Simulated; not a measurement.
# The cost of calculations on H3O

H3O has 4 atoms, and is taken here with a charge of −1 and with spin multiplicity 5, which need not be its ground state. A run at the CCSDT(Q)/aug-cc-pVTZ level (115 basis functions) took 33 s, on one NVIDIA H100 GPU and 2 threads of an AMD EPYC 7R13 (Zen 3). Every run below took under a minute.

Neighbour distances: O–H 0.99 to 1.05 Å. Single points, computed with an electronic-structure code.

| Method | Basis | Energy (hartree) | Correlation energy (hartree) | Wall time | Hardware | Notes |
| --- | --- | --- | --- | --- | --- | --- |
| PBE | aug-cc-pVTZ (115 functions) | −76.48172 | – | 5.5 s | 1 × NVIDIA H100 + 2 threads, AMD EPYC 7R13 (Zen 3) | unrestricted |
| r²SCAN | aug-cc-pVTZ (115 functions) | −76.52998 | – | 5.5 s | 1 × NVIDIA H100 + 2 threads, AMD EPYC 7R13 (Zen 3) | unrestricted |
| HF | aug-cc-pVTZ (115 functions) | −76.16418 | – | 3.6 s | 1 thread, AMD EPYC 7R13 (Zen 3) | unrestricted |
| B3LYP | aug-cc-pVTZ (115 functions) | −76.56415 | – | 2.0 s | 1 × NVIDIA H100 + 2 threads, AMD EPYC 7R13 (Zen 3) | unrestricted |
| PBE0 | aug-cc-pVTZ (115 functions) | −76.48032 | – | 2.2 s | 1 × NVIDIA H100 + 2 threads, AMD EPYC 7R13 (Zen 3) | unrestricted |
| ωB97M-V | aug-cc-pVTZ (115 functions) | −76.51076 | – | 2.6 s | 1 × NVIDIA H100 + 2 threads, AMD EPYC 7R13 (Zen 3) | unrestricted |
| B2PLYP | aug-cc-pVTZ (115 functions) | −76.49555 | – | 5.5 s | 1 × NVIDIA H100 + 2 threads, AMD EPYC 7R13 (Zen 3) | 1 frozen orbital; unrestricted |
| MP2 | STO-3G (8 functions) | −74.40050 | −0.00310 | 0.06 s | 1 thread, Arm Neoverse V1 | 1 frozen orbital; unrestricted; also forces |
| RPA@PBE | aug-cc-pVTZ (115 functions) | −76.58132 | −0.43461 | 8.0 s | 1 × NVIDIA H100 + 2 threads, AMD EPYC 7R13 (Zen 3) | 1 frozen orbital; unrestricted |
| CCSD(T) | aug-cc-pVTZ (115 functions) | −76.42211 | −0.25793 | 7.0 s | 1 × NVIDIA H100 + 2 threads, AMD EPYC 7R13 (Zen 3) | 1 frozen orbital; unrestricted |
| CCSDT | 6-31G* (21 functions) | −76.11713 | −0.17199 | 1.2 s | 1 thread, Arm Neoverse V1 | 1 frozen orbital; restricted open-shell |
| CCSDT(Q) | aug-cc-pVTZ (115 functions) | −76.42320 | −0.25902 | 33 s | 1 × NVIDIA H100 + 2 threads, AMD EPYC 7R13 (Zen 3) | 1 frozen orbital; unrestricted |

No ratio to PBE/aug-cc-pVTZ is drawn for the higher levels, because of different hardware or settings or searches for a lower state. The highest filled level lies above zero in at least one run, where the extra charge is then held only by the finite basis. CCSDT(Q)/aug-cc-pVTZ lies 1.09 millihartree below CCSD(T)/aug-cc-pVTZ.

The CCSDT(Q)/aug-cc-pVTZ run was launched with `dft run in.yaml --threads 2 --pin off --events-out ev --progress --plain --max-ram 16896MiB --backend cuda --devices 0, --max-vram 18GiB`.

Times are wall-clock times, each measured once on a host shared with other jobs, which makes it rough. Other jobs may have used the GPU too. The times of the program are those of a development build of December 2026. Unless noted, its times include a search for a lower state from other starts. The results hold for the settings shown, and need not be converged.
